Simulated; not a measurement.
# Timings for Si2N2HF: r²SCAN, CCSD(T) and more

Si2N2HF (SMILES N=[Si]=N[Si]F) has 6 atoms, and is taken here as neutral and with spin multiplicity 1. A run at the CCSD(T)/def2-SVP level (83 basis functions) took 3.3 s, on 2 threads of an Arm Neoverse V2.

Neighbour distances: Si–F 1.65 Å, Si–N 1.56 to 1.71 Å, N–H 1.00 Å. Single points, computed with an electronic-structure code. Each run used 2 threads of an Arm Neoverse V2.
- MP2 (def2-TZVPP, 191 functions; 13 frozen orbitals): 3.6 s; energy −787.76270 hartree, correlation energy −0.85554 hartree
- CCSD(T) (def2-SVP, 83 functions; 13 frozen orbitals): 3.3 s; energy −787.14173 hartree, correlation energy −0.71761 hartree

No ratio is drawn from the two times, since the runs differ in settings.

Another geometry was used too. Neighbour distances: Si–F 1.66 Å, Si–N 1.61 to 1.72 Å, N–H 1.01 Å. Single point, run with an electronic-structure code. Settings: def2-SVP (83 functions); no search from other starts. r²SCAN-D4 took 1.5 s on 2 threads of an Arm Neoverse V2. Result: energy −788.43308 hartree, HOMO–LUMO gap 3.48 eV.

The CCSD(T)/def2-SVP run was launched with `dft run input.yaml --threads 2 --pin off --max-ram 4350MiB --events-out events.jsonl --progress --plain --runs-dir runs`.

Times are wall-clock times, each measured once on a shared host, where other jobs can slow it. The times of the program are those of a development build of December 2026. Unless noted, its times include a search for a lower state from other starts. The results hold for the settings shown, and need not be converged.
